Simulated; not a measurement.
# VH2O3Cl at 3 levels of theory: results, times and hardware

VH2O3Cl (SMILES [O]=[V]([OH])([OH])[Cl]) has 7 atoms, and is taken here as neutral and with spin multiplicity 3, which need not be its ground state. A run at the PBE0/def2-TZVPD level (232 basis functions) needed 3.7 min, on 2 threads of an Arm Neoverse V1. Every run below took under five minutes.

Neighbour distances: V–Cl 2.19 Å, V–O 1.51 to 1.95 Å, O–H 0.96 Å. Single points, computed with an electronic-structure code. Settings: unrestricted. Each run used 2 threads of an Arm Neoverse V1.
- r²SCAN-D4 (def2-SVP, 101 functions; no search from other starts): 4.5 s; energy −1630.55739 hartree
- HF (STO-3G, 44 functions): 1.6 s; energy −1610.58161 hartree

No ratio is drawn from the two times, since the runs differ in settings.

Another geometry was used too. Neighbour distances: V–Cl 2.17 Å, V–O 1.54 to 1.74 Å, O–H 0.97 Å. Single point, computed with an electronic-structure code. Settings: def2-TZVPD (232 functions); unrestricted. PBE0 took 3.7 min on 2 threads of an Arm Neoverse V1. Result: energy −1630.62561 hartree.

The PBE0/def2-TZVPD run was launched with `dft run input.yaml --threads 2 --pin off --max-ram 5220MiB --events-out events.jsonl --progress --plain --runs-dir runs`.

Each time is the wall time of a single run on a shared host, where other jobs can slow it. The program was a development build of December 2026, and later builds may differ in speed. Unless noted, its times include a search for a lower state from other starts. The results hold for the settings shown, and need not be converged.
